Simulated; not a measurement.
# What PBE and r²SCAN cost for Eu2IrH6

The system is a crystal of composition Eu2IrH6. A relaxation of cell and atoms at the r²SCAN level (9 atoms, 10×10×10 k mesh) finished in 5.8 min, on 1 thread of an Arm Neoverse V1. Every run below took under ten minutes.

Starting cell: 9 atoms, space group Fm-3m, edges of 5.325 Å, angles of 60°, 11.86 Å³ per atom. Relaxations of cell and atoms, run with an electronic-structure code. Further output: populations. Settings: a 10×10×10 k mesh; spin-polarised.
- PBE (plane waves to 420 eV with PAW): 99 s on 1 thread of an Intel Xeon Platinum 8259CL (Cascade Lake); relaxed volume 11.86 Å³/atom, no gap, net moment 14.17 μB
- r²SCAN (plane waves to 500 eV with PAW): 5.8 min on 1 thread of an Arm Neoverse V1; relaxed volume 11.83 Å³/atom, no gap, net moment 14.23 μB

No cost ratio is given, since the runs differ in hardware and settings.

The r²SCAN run was launched with `dft run input.yaml --threads 1 --pin off --max-ram 2560MiB --backend cpu --events-out ev --progress --plain --runs-dir out`.

Each time is the wall time of a single run on a shared host, where other jobs can slow it. The times of the program are those of a development build of December 2026. With spin, its times can include a search for a lower state. Some runs may not have reached the lowest state. Results belong to these settings; their convergence is not shown here.
